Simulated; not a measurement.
How long does CCSD(T) take for Al2Te2?

Al2Te2 has 4 atoms, and is taken here as neutral and with spin multiplicity 1. A run at the CCSD(T)/def2-TZVPP level (184 basis functions) needed 70 s, on 4 threads of an Arm Neoverse V1, building on an earlier run. Every run below took under five minutes.

Neighbour distances: Al–Te 2.58 Å. Single points, computed with an electronic-structure code. Settings: no search from other starts; core potential; started from an earlier run. Each one ran with 4 threads of an Arm Neoverse V1.

Method     Basis                       Energy (hartree)  Correlation energy (hartree)  HOMO–LUMO gap (eV)  Wall time  Notes
LDA        def2-TZVP (174 functions)   −1018.19613       –                             1.12                1.1 s
PBE-D4     def2-TZVP (174 functions)   −1020.77505       –                             1.15                2.0 s      also forces
r²SCAN-D4  def2-TZVP (174 functions)   −1021.19887       –                             1.27                3.8 s
B3LYP-D4   def2-TZVP (174 functions)   −1021.26531       –                             2.03                2.6 s
PBE0-D4    def2-TZVP (174 functions)   −1020.84467       –                             2.26                3.2 s
MP2        def2-TZVP (174 functions)   −1019.01625       −1.06743                      –                   3.5 s      18 frozen orbitals
RPA@PBE    def2-TZVP (174 functions)   −1019.29257       −1.39026                      –                   5.5 s      18 frozen orbitals
CCSD(T)    def2-TZVPP (184 functions)  −1019.00508       −1.05607                      –                   70 s       18 frozen orbitals

No ratio to PBE-D4/def2-TZVP is drawn for the higher levels, since the runs differ in settings.

The CCSD(T)/def2-TZVPP run was launched with:
    dft run in.yaml --threads 4 --pin off --events-out ev --progress --plain --max-ram 4787MiB

Each time is the wall time of a single run on a shared host, where other jobs can slow it. The program was a development build of December 2026, and later builds may differ in speed. The results hold for the settings shown, and need not be converged.
